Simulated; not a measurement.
Na3Al: results and run times by method

The system is a crystal of composition Na3Al. A relaxation of cell and atoms at the r²SCAN level (4 atoms, 10×10×10 k mesh) needed 28 s, on 1 thread of an Intel Xeon 6975P-C (Granite Rapids). Every run below took under a minute.

Starting cell: 4 atoms, space group Pm-3m, edges of 4.812 Å, angles of 90°, 27.86 Å³ per atom. Relaxations of cell and atoms, computed with an electronic-structure code. Settings: a 10×10×10 k mesh; no spin polarisation.

Method  Basis        Relaxed volume (Å³/atom)  Gap (eV)  Wall time  Hardware
PBE     PAW, 420 eV  28.69                     none      19 s       1 thread, Intel Xeon Platinum 8488C (Sapphire Rapids)
r²SCAN  PAW, 500 eV  28.51                     none      28 s       1 thread, Intel Xeon 6975P-C (Granite Rapids)

No ratio is drawn from the two times, since the runs differ in hardware and settings.

The r²SCAN run was launched with:
    dft run input.yaml --threads 1 --pin off --max-ram 3072MiB --backend cpu --events-out ev --progress --plain --runs-dir out

Each time is the wall time of a single run on a host shared with other jobs, which makes it rough. The program was a development build of December 2026, and later builds may differ in speed. The results hold for the settings shown, and need not be converged.
